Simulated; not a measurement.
# The cost of calculations on W3Si

W3Si has 4 atoms, and is taken here with a charge of +1 and with spin multiplicity 2. A run at the PBE0-D4/def2-TZVP level (157 basis functions) took 17 s, on 4 threads of an Arm Neoverse V2, building on an earlier run. Every run below took under a minute.

Neighbour distances: W–W 2.32 Å, W–Si 2.54 Å. Single points, computed with an electronic-structure code. Settings: def2-TZVP (157 functions); unrestricted; no search from other starts; core potential; started from an earlier run. Each one ran with 4 threads of an Arm Neoverse V2.

| Method | Energy (hartree) | Wall time |
| --- | --- | --- |
| PBE-D4 | −490.46547 | 12 s |
| r²SCAN-D4 | −490.51763 | 31 s |
| PBE0-D4 | −490.27747 | 17 s |

No ratio to PBE-D4 is drawn for r²SCAN-D4 or PBE0-D4, because of a start from an earlier run.

The PBE0-D4 run was launched with `dft run in.yaml --threads 4 --pin off --events-out ev --progress --plain --max-ram 3916MiB`.

Times are wall-clock times, each measured once on a host shared with other jobs, which makes it rough. The times of the program are those of a development build of December 2026. The results hold for the settings shown, and need not be converged.
